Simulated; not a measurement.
# How long does r²SCAN take for AgBGeSiH?

AgBGeSiH (SMILES [BH][Si]1=[Ge+][Ag-]1) has 5 atoms, and is taken here as neutral and with spin multiplicity 2. A run at the r²SCAN-D4/def2-SVP level (100 basis functions) needed 1.7 s, on 2 threads of an AMD EPYC 9R45 (Zen 5). Every run below took under a minute.

Neighbour distances include: Ag–Ge 2.44 Å, Ag–Si 2.67 Å, Ge–Si 2.32 Å, B–Si 1.83 Å. Single points, run with an electronic-structure code. Settings: unrestricted. Each run used 2 threads of an AMD EPYC 9R45 (Zen 5).
- r²SCAN-D4 (def2-SVP, 100 functions; no search from other starts; core potential): 1.7 s; energy −2538.45179 hartree
- HF (STO-3G, 60 functions): 20 s; energy −7508.72990 hartree

No cost ratio is given, since the runs differ in settings. ⟨S²⟩ of the unrestricted determinant reaches 2.70, against 0.75 for a pure spin state.

The r²SCAN-D4/def2-SVP run was launched with `dft run input.yaml --threads 2 --pin off --max-ram 4350MiB --events-out events.jsonl --progress --plain --runs-dir runs`.

Times are wall-clock times, each measured once on a shared host, where other jobs can slow it. The program was a development build of December 2026, and later builds may differ in speed. Unless noted, its times include a search for a lower state from other starts. Results belong to these settings; their convergence is not shown here.
